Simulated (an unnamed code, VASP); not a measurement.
# Be2SeS at 2 levels of theory: results, times and hardware

The system is a periodic cell of composition Be2SeS. A run at the HSE06 level (64 atoms, 1×1×1 k mesh) finished in 3.6 min in VASP, on one NVIDIA H100 GPU and 1 MPI rank on an AMD EPYC 7R13 (Zen 3).

Cell: 64 atoms, space group P1, edges of 9.966 Å, angles of 90°, 15.47 Å³ per atom. Single point with forces and stress, computed with VASP 6.6.1. Settings: plane waves to 520 eV with PAW (Be, S, Se); a 1×1×1 k mesh; no spin polarisation. HSE06 (PRECFOCK = Fast) took 3.6 min on one NVIDIA H100 GPU and 1 MPI rank on an AMD EPYC 7R13 (Zen 3). Result: gap 3.54 eV, pressure 1.3 GPa, largest force 0.095 eV/Å.

The time of HSE06 includes a first step with PBE, which took 51 s. A busy host probably lengthened the run of HSE06.

Starting cell: 64 atoms, space group P1, edges of 9.967 Å, angles of 90°, 15.47 Å³ per atom. Relaxation of the atoms and part of the cell, run with the unnamed code. Further output: populations and fields on a grid. Settings: plane waves to 420 eV with PAW; a 1×1×1 shifted k mesh; no spin polarisation; symmetry off; PBEsol, on one NVIDIA H100 GPU and 2 threads of an AMD EPYC 7R13 (Zen 3). Result: relaxed volume 15.47 Å³/atom, gap 3.31 eV.

Each step of the HSE06 run was launched with `mpirun -np 1 vasp_gam > vasp.out`.

Times are wall-clock times, each measured once on a host shared with other jobs, which makes it rough. Other jobs may have used the GPU too. Gaps are read on the k mesh, which can miss the band edges. Results belong to these settings; their convergence is not shown here.
